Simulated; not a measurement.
Timings for CH6B2O: PBE, CCSD(T) and more

CH6B2O has 10 atoms, and is taken here as neutral and with spin multiplicity 1. A run at the CCSD(T)/def2-TZVPP level (208 basis functions) needed 57 s, on 2 threads of an AMD EPYC 7R43 (Zen 3).

Neighbour distances include: B–O 1.33 to 1.79 Å, B–C 1.38 Å, O–H 0.96 Å, C–H 1.08 Å. Single points, computed with an electronic-structure code. Settings: def2-TZVPP (208 functions). Each run used 2 threads of an AMD EPYC 7R43 (Zen 3).

Method     Energy (hartree)  Correlation energy (hartree)  HOMO–LUMO gap (eV)  Wall time  Notes
PBE-D4     −166.42607        –                             –                   1.8 s
r²SCAN-D4  −166.55162        –                             –                   3.1 s
B3LYP-D4   −166.68188        –                             –                   2.3 s
PBE0-D4    −166.44626        –                             6.23                2.4 s
ωB97M-V    −166.57294        –                             –                   6.5 s
CCSD(T)    −166.29316        −0.68460                      –                   57 s       4 frozen orbitals

With matching settings and hardware, r²SCAN-D4 took about 1.7 times as long as PBE-D4, ωB97M-V about 3.7 times and CCSD(T) about 32 times.

The CCSD(T) run was launched with:
    dft run in.yaml --threads 2 --pin off --events-out ev --progress --plain --max-ram 4352MiB

Each time is the wall time of a single run on a host shared with other jobs, which makes it rough. The program was a development build of December 2026, and later builds may differ in speed. Unless noted, its times include a search for a lower state from other starts. Results belong to these settings; their convergence is not shown here.
